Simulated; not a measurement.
# Mn3O4 at 7 levels of theory: results, times and hardware

Mn3O4 has 7 atoms, and is taken here as neutral and with spin multiplicity 2. A run at the RPA@PBE/def2-TZVP level (259 basis functions) needed 27 s, on 4 threads of an Arm Neoverse V1, building on an earlier run. Every run below took under five minutes.

Neighbour distances: Mn–Mn 2.65 to 2.79 Å, Mn–O 1.57 to 1.87 Å. Single points, computed with an electronic-structure code. Settings: def2-TZVP (259 functions); unrestricted; no search from other starts; started from an earlier run. Each one ran with 4 threads of an Arm Neoverse V1.

| Method | Energy (hartree) | Correlation energy (hartree) | Dipole (D) | Wall time | Notes |
| --- | --- | --- | --- | --- | --- |
| PBE-D4 | −3753.27260 | – | 3.37 | 13 s | also forces |
| r²SCAN-D4 | −3754.04058 | – | – | 70 s |  |
| B3LYP-D4 | −3754.26322 | – | – | 40 s |  |
| CAM-B3LYP-D4 | −3754.24516 | – | – | 34 s |  |
| PBE0-D4 | −3753.19524 | – | – | 51 s |  |
| MP2 | −3751.11667 | −2.16608 | – | 72 s | 19 frozen orbitals |
| RPA@PBE | −3752.09440 | −3.69616 | – | 27 s | 19 frozen orbitals |

No ratio to PBE-D4 is drawn for the higher levels, since the runs differ in settings. ⟨S²⟩ of the unrestricted determinant reaches 7.35, against 0.75 for a pure spin state.

The RPA@PBE run was launched with `dft run in.yaml --threads 4 --pin off --events-out ev --progress --plain --max-ram 4787MiB`.

Times are wall-clock times, each measured once on a host shared with other jobs, which makes it rough. The times of the program are those of a development build of December 2026. The results hold for the settings shown, and need not be converged.
